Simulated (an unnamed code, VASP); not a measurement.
How long does r²SCAN take for Ta2C2?

The system is a slab of composition Ta2C2. A run at the r²SCAN level (4 atoms, 11×11×1 k mesh) needed 20 s in the unnamed code, on 1 thread of an Intel Xeon at 2.7 GHz.

Starting cell: 4 atoms, edges of 3.144, 3.144 and 18.223 Å, angles of 90°. Relaxation of the atoms, run with VASP 6.6.1. Settings: plane waves to 520 eV with PAW (C, Ta_pv); a 10×10×1 k mesh; no spin polarisation; PBEsol. Result: no gap.

Another structure of this composition: 4 atoms, edges of 3.155, 3.155 and 17.231 Å, angles of 90°. Single point with forces, stress and fields on a grid, computed with the unnamed code. Settings: plane waves to 500 eV with PAW; an 11×11×1 k mesh; no spin polarisation. r²SCAN took 20 s on 1 thread of an Intel Xeon at 2.7 GHz. Result: no gap, largest force 2.322 eV/Å.

The forces show that the atoms are well away from equilibrium.

The r²SCAN run was launched with:
    dft run input.yaml --threads 1 --pin off --max-ram 2560MiB --backend cpu --events-out ev --progress --plain --runs-dir out

Each time is the wall time of a single run on a shared host, where other jobs can slow it. The unnamed code was a development build of December 2026, and later builds may differ in speed. The results hold for the settings shown, and need not be converged.
